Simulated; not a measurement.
# AuN2H6: results and run times by method

AuN2H6 has 9 atoms, and is taken here with a charge of +2 and with spin multiplicity 2. A run at the PBE0-D4/def2-TZVP level (138 basis functions) finished in 1.9 s, on 4 threads of an Arm Neoverse V1, building on an earlier run. Every run below took under ten seconds.

Neighbour distances: Au–N 2.06 Å, N–H 1.03 Å. Single points, run with an electronic-structure code. Settings: def2-TZVP (138 functions); unrestricted; no search from other starts; core potential; started from an earlier run. Each one ran with 4 threads of an Arm Neoverse V1.
- PBE-D4: 1.6 s; energy −248.10217 hartree
- r²SCAN-D4: 3.3 s; energy −248.19267 hartree
- PBE0-D4: 1.9 s; energy −248.06770 hartree

No ratio to PBE-D4 is drawn for r²SCAN-D4 or PBE0-D4, because of a start from an earlier run.

The PBE0-D4 run was launched with `dft run in.yaml --threads 4 --pin off --events-out ev --progress --plain --max-ram 3916MiB`.

Times are wall-clock times, each measured once on a host shared with other jobs, which makes it rough. The program was a development build of December 2026, and later builds may differ in speed. Results belong to these settings; their convergence is not shown here.
